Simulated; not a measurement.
# Si2PH2F: results and run times by method

Si2PH2F has 6 atoms, and is taken here as neutral and with spin multiplicity 1. A run at the CCSD(T)/def2-TZVP level (154 basis functions) finished in 31 s, on 1 thread of an Intel Xeon at 2.7 GHz. Every run below took under a minute.

Neighbour distances: Si–P 2.14 to 2.15 Å, Si–Si 2.52 Å, Si–F 1.63 Å, Si–H 1.48 to 1.61 Å. Single points, run with an electronic-structure code. Hardware for each run: 1 thread of an Intel Xeon at 2.7 GHz.

| Method | Basis | Energy (hartree) | Correlation energy (hartree) | HOMO–LUMO gap (eV) | Dipole (D) | Wall time | Notes |
| --- | --- | --- | --- | --- | --- | --- | --- |
| PBE0 | def2-TZVPD (187 functions) | −1021.02729 | – | 4.76 | 1.51 | 9.3 s | also forces |
| CCSD(T) | def2-TZVP (154 functions) | −1019.97868 | −0.67605 | – | – | 31 s | 16 frozen orbitals |

No cost ratio is given, since the runs differ in settings.

The CCSD(T)/def2-TZVP run was launched with `dft run input.yaml --threads 1 --pin off --max-ram 2610MiB --events-out events.jsonl --progress --plain --runs-dir runs`.

Each time is the wall time of a single run on a host shared with other jobs, which makes it rough. The program was a development build of December 2026, and later builds may differ in speed. Unless noted, its times include a search for a lower state from other starts. The results hold for the settings shown, and need not be converged.
